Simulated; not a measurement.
# How long does r²SCAN take for CH4CuSe?

CH4CuSe has 7 atoms, and is taken here with a charge of +1 and with spin multiplicity 1. A run at the r²SCAN-D4/def2-SVP level (97 basis functions) took 2.5 s, on 2 threads of an Arm Neoverse V1. Every run below took under ten seconds.

Neighbour distances: C–Se 1.94 Å, Cu–H 1.54 Å, C–H 1.09 Å. No bond of normal length joins CH3Se and CuH, which come within 1.92 Å. Single points, computed with an electronic-structure code. Hardware for each run: 2 threads of an Arm Neoverse V1.
- r²SCAN-D4 (def2-SVP, 97 functions; no search from other starts): 2.5 s; energy −4081.64760 hartree
- HF (STO-3G, 45 functions): 4.8 s; energy −4033.32725 hartree

No cost ratio is given, since the runs differ in settings.

The r²SCAN-D4/def2-SVP run was launched with `dft run input.yaml --threads 2 --pin off --max-ram 4350MiB --events-out events.jsonl --progress --plain --runs-dir runs`.

Times are wall-clock times, each measured once on a shared host, where other jobs can slow it. The times of the program are those of a development build of December 2026. Unless noted, its times include a search for a lower state from other starts. The results hold for the settings shown, and need not be converged.
